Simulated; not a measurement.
# Timings for LiSbH3: PBE0 and MP2

LiSbH3 has 5 atoms, and is taken here with a charge of +1 and with spin multiplicity 1. A run at the MP2/def2-TZVPD level needed 2.8 s, on 1 thread of an Arm Neoverse V2.

Neighbour distances: Li–Sb 3.09 Å, Sb–H 1.74 Å, Li–H 1.84 Å. Single point with forces, run with an electronic-structure code. Settings: def2-TZVPD; core potential. PBE0-D4 took 2.2 s on 1 thread of an Arm Neoverse V2. Result: energy −249.32158 hartree.

Another geometry was used too. Neighbour distances: Li–Sb 2.71 Å, Sb–H 1.71 Å, Li–H 1.75 Å. Single point with forces, computed with an electronic-structure code. Settings: def2-TZVPD; core potential. MP2 took 2.8 s on 1 thread of an Arm Neoverse V2. Result: energy −248.63113 hartree, correlation energy −0.39151 hartree.

The MP2 run was launched with `dft run input.yaml --threads 1 --pin off --max-ram 2560MiB --backend cpu --events-out ev --progress --plain --runs-dir out`.

Times are wall-clock times, each measured once on a host shared with other jobs, which makes it rough. The times of the program are those of a development build of December 2026. Unless noted, its times include a search for a lower state from other starts. The results hold for the settings shown, and need not be converged.
